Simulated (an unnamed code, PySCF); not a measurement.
How long does CCSD(T) take for C2H5NSSi?

C2H5NSSi (SMILES N#CC[SiH2]S) has 10 atoms, and is taken here as neutral and with spin multiplicity 1. A run at the CCSD(T)/def2-SVP level (103 basis functions) finished in 62 s in PySCF, on 1 thread of an Arm Neoverse V2.

Neighbour distances include: Si–S 2.15 Å, Si–C 1.92 Å, C–N 1.14 Å, C–C 1.43 Å. Single points, run with PySCF 2.14.0. Each one ran with 1 thread of an Arm Neoverse V2.

Method   Basis                      Energy (hartree)  Correlation energy (hartree)  HOMO–LUMO gap (eV)  Dipole (D)  Wall time  Notes
PBE      6-31G* (88 functions)      −821.12347        –                             5.56                2.73        35 s       also forces
HF       def2-SVPD (151 functions)  −819.28196        –                             12.57               3.12        23 s       also forces
B3LYP    6-31G* (93 functions)      −821.66570        –                             7.23                2.71        38 s       Cartesian functions; also forces
PBE0     def2-SVP (103 functions)   −820.93058        –                             7.82                2.96        42 s       also forces
TPSSh    def2-SVPD (151 functions)  −821.41385        –                             6.60                3.04        2.6 min    also forces
CCSD(T)  def2-SVP (103 functions)   −819.98409        −0.71630                      –                   –           62 s       13 frozen orbitals

At the same numerical settings on the same kind of machine, TPSSh/def2-SVPD took about 6.8 times as long as HF/def2-SVPD. No ratio to HF/def2-SVPD is drawn for B3LYP/6-31G*, PBE0/def2-SVP or CCSD(T)/def2-SVP, since the runs differ in settings.

Another geometry was used too. Neighbour distances include: Si–S 2.15 Å, Si–C 1.92 Å, C–N 1.16 Å, C–C 1.45 Å. Single points, computed with the unnamed code. Hardware for each run: 2 threads of an Intel Xeon at 2.7 GHz.

Method   Basis                       Energy (hartree)  Correlation energy (hartree)  Notes
MP2      def2-TZVPP (247 functions)  −820.47230        −0.80829                      13 frozen orbitals
CCSD(T)  def2-SVP (103 functions)    −819.99005        −0.72112                      13 frozen orbitals

The CCSD(T)/def2-SVP (PySCF) run was launched with:
    OMP_NUM_THREADS=1 python job.py

Times are wall-clock times, each measured once on a shared host, where other jobs can slow it. The unnamed code was a development build of December 2026. Results belong to these settings; their convergence is not shown here.
